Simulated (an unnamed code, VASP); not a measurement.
# BiCl3 at 2 levels of theory: results, times and hardware

The system is a crystal of composition BiCl3. A run at the r²SCAN level (4 atoms, 6×6×6 k mesh) took 2.0 min in VASP, with 1 MPI rank on an AMD EPYC (Zen 5).

Starting cell: 4 atoms, space group Fm-3m, edges of 5.728 Å, angles of 60°, 33.22 Å³ per atom. Relaxation of cell and atoms, run with the unnamed code. Settings: plane waves to 420 eV with PAW; a 4×4×4 k mesh; no spin polarisation; PBE. Result: relaxed volume 22.01 Å³/atom, gap 0.99 eV.

Another cell: 4 atoms, space group Fm-3m, edges of 4.951 Å, angles of 60°, 21.45 Å³ per atom. Single point, computed with VASP 6.6.1. Settings: plane waves to 550 eV with PAW (Bi_d, Cl); a 6×6×6 k mesh; no spin polarisation. r²SCAN took 2.0 min with 1 MPI rank on an AMD EPYC (Zen 5). Result: gap 1.45 eV, pressure 0.3 GPa.

The time of r²SCAN includes a first step with PBE, which took 30 s.

Each step of the r²SCAN run was launched with `mpirun -np 1 vasp_std > vasp.out`.

Each time is the wall time of a single run on a host shared with other jobs, which makes it rough. Gaps are read on the k mesh, which can miss the band edges. The results hold for the settings shown, and need not be converged.
